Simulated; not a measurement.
# C2H3ClIInO at 8 levels of theory: results, times and hardware

C2H3ClIInO has 9 atoms, and is taken here with a charge of +1 and with spin multiplicity 2. A run at the CCSD(T)/def2-TZVPP level (277 basis functions) finished in 51 s, on one NVIDIA H100 GPU and 2 threads of an AMD EPYC 7R13 (Zen 3).

Neighbour distances include: In–Cl 2.32 Å, C–I 2.10 Å, In–O 1.97 Å, In–C 2.12 Å. Single points, computed with an electronic-structure code. Settings: unrestricted; core potential. Hardware for each run: one NVIDIA H100 GPU and 2 threads of an AMD EPYC 7R13 (Zen 3).

| Method | Basis | Energy (hartree) | Correlation energy (hartree) | Wall time | Notes |
| --- | --- | --- | --- | --- | --- |
| PBE-D4 | def2-TZVPP (277 functions) | −1100.70335 | – | 73 s |  |
| r²SCAN-D4 | def2-TZVPP (277 functions) | −1101.14259 | – | 28 s |  |
| B3LYP-D4 | def2-TZVPP (277 functions) | −1101.25175 | – | 36 s |  |
| PBE0-D4 | def2-TZVPP (277 functions) | −1100.75242 | – | 32 s |  |
| ωB97M-V | def2-TZVPP (277 functions) | −1100.91105 | – | 33 s |  |
| B2PLYP | def2-TZVPP (277 functions) | −1100.43348 | – | 31 s | 16 frozen orbitals |
| MP2 | def2-QZVPP (495 functions) | −1099.44182 | −1.90510 | 20 s | 16 frozen orbitals |
| CCSD(T) | def2-TZVPP (277 functions) | −1099.05631 | −1.54267 | 51 s | 16 frozen orbitals |

No ratio to PBE-D4/def2-TZVPP is drawn for the higher levels, because of different settings or searches for a lower state.

The CCSD(T)/def2-TZVPP run was launched with `dft run in.yaml --threads 2 --pin off --events-out ev --progress --plain --max-ram 31744MiB --backend cuda --devices 0, --max-vram 18GiB`.

Each time is the wall time of a single run on a host shared with other jobs, which makes it rough. Other jobs may have used the GPU too. The program was a development build of December 2026, and later builds may differ in speed. Unless noted, its times include a search for a lower state from other starts. Results belong to these settings; their convergence is not shown here.
